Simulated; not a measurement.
What r²SCAN and CCSD(T) cost for C5H5FS2

C5H5FS2 (SMILES CSc1sccc1F) has 13 atoms, and is taken here as neutral and with spin multiplicity 1. A run at the CCSD(T)/def2-SVP level (145 basis functions) took 34 s, on 4 threads of an Arm Neoverse V1. Every run below took under a minute.

Neighbour distances: C–S 1.73 to 1.83 Å, C–F 1.33 Å, C–C 1.37 to 1.42 Å, C–H 1.09 to 1.10 Å. Single points, run with an electronic-structure code. Each run used 4 threads of an Arm Neoverse V1.

Method   Basis                       Energy (hartree)  Correlation energy (hartree)  Wall time  Notes
MP2      def2-TZVPP (340 functions)  −1088.25322       −1.39937                      12 s       16 frozen orbitals
CCSD(T)  def2-SVP (145 functions)    −1087.43822       −1.20501                      34 s       16 frozen orbitals

No ratio is drawn from the two times, since the runs differ in settings.

Another geometry was used too. Neighbour distances: C–S 1.72 to 1.82 Å, C–F 1.35 Å, C–C 1.35 to 1.41 Å, C–H 1.07 to 1.09 Å. Single point, computed with an electronic-structure code. Settings: def2-SVP (145 functions); no search from other starts. r²SCAN-D4 took 2.2 s on 4 threads of an Arm Neoverse V1. Result: energy −1089.06740 hartree.

The CCSD(T)/def2-SVP run was launched with:
    dft run input.yaml --threads 4 --pin off --max-ram 7830MiB --events-out events.jsonl --progress --plain --runs-dir runs

Times are wall-clock times, each measured once on a host shared with other jobs, which makes it rough. The program was a development build of December 2026, and later builds may differ in speed. Unless noted, its times include a search for a lower state from other starts. Results belong to these settings; their convergence is not shown here.
